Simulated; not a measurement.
# How long does MP2 take for C10H9NO2W?

C10H9NO2W has 23 atoms, and is taken here as neutral and with spin multiplicity 1. A run at the MP2/def2-SVP level (259 basis functions) took 13 s, on 4 threads of an Arm Neoverse V1, building on an earlier run.

Neighbour distances include: W–N 2.07 Å, W–C 1.98 to 2.37 Å, C–O 1.17 to 1.18 Å, C–N 1.18 Å. Single points, run with an electronic-structure code. Settings: no search from other starts; core potential; started from an earlier run. Hardware for each run: 4 threads of an Arm Neoverse V1.

| Method | Basis | Energy (hartree) | Correlation energy (hartree) | HOMO–LUMO gap (eV) | Wall time | Notes |
| --- | --- | --- | --- | --- | --- | --- |
| LDA | def2-TZVP (497 functions) | −653.94991 | – | 2.33 | 9.5 s |  |
| PBE-D4 | def2-TZVP (497 functions) | −658.45215 | – | 2.34 | 16 s |  |
| r²SCAN-D4 | def2-TZVP (497 functions) | −658.80402 | – | 2.55 | 30 s |  |
| PBE0-D4 | def2-TZVP (497 functions) | −658.39791 | – | 3.95 | 36 s |  |
| MP2 | def2-SVP (259 functions) | −656.29677 | −2.29243 | – | 13 s | 13 frozen orbitals |

No ratio to PBE-D4/def2-TZVP is drawn for r²SCAN-D4/def2-TZVP, PBE0-D4/def2-TZVP or MP2/def2-SVP, because of different settings or a start from an earlier run.

The MP2/def2-SVP run was launched with `dft run in.yaml --threads 4 --pin off --events-out ev --progress --plain --max-ram 6963MiB`.

Times are wall-clock times, each measured once on a shared host, where other jobs can slow it. The program was a development build of December 2026, and later builds may differ in speed. The results hold for the settings shown, and need not be converged.
